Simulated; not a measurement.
# The cost of calculations on C10H18Ge

C10H18Ge has 29 atoms, and is taken here with a charge of +1 and with spin multiplicity 2. A run at the B3LYP-D4/def2-SVP level (262 basis functions) took 18 s, on 4 threads of an Arm Neoverse V1, building on an earlier run. Every run below took under a minute.

Neighbour distances: Ge–C 1.95 to 1.96 Å, C–C 1.34 to 1.53 Å, C–H 1.10 to 1.11 Å. Single points, computed with an electronic-structure code. Settings: def2-SVP (262 functions); unrestricted; no search from other starts. Each one ran with 4 threads of an Arm Neoverse V1.

| Method | Energy (hartree) | Wall time | Notes |
| --- | --- | --- | --- |
| PBE-D4 | −2467.13838 | 12 s | started from an earlier run |
| B3LYP-D4 | −2468.06273 | 18 s | started from an earlier run |
| PBE0-D4 | −2467.24634 | 24 s |  |

No ratio to PBE-D4 is drawn for B3LYP-D4 or PBE0-D4, because of different settings or a start from an earlier run.

The B3LYP-D4 run was launched with `dft run in.yaml --threads 4 --pin off --events-out ev --progress --plain --max-ram 6963MiB`.

Each time is the wall time of a single run on a shared host, where other jobs can slow it. The program was a development build of December 2026, and later builds may differ in speed. Results belong to these settings; their convergence is not shown here.
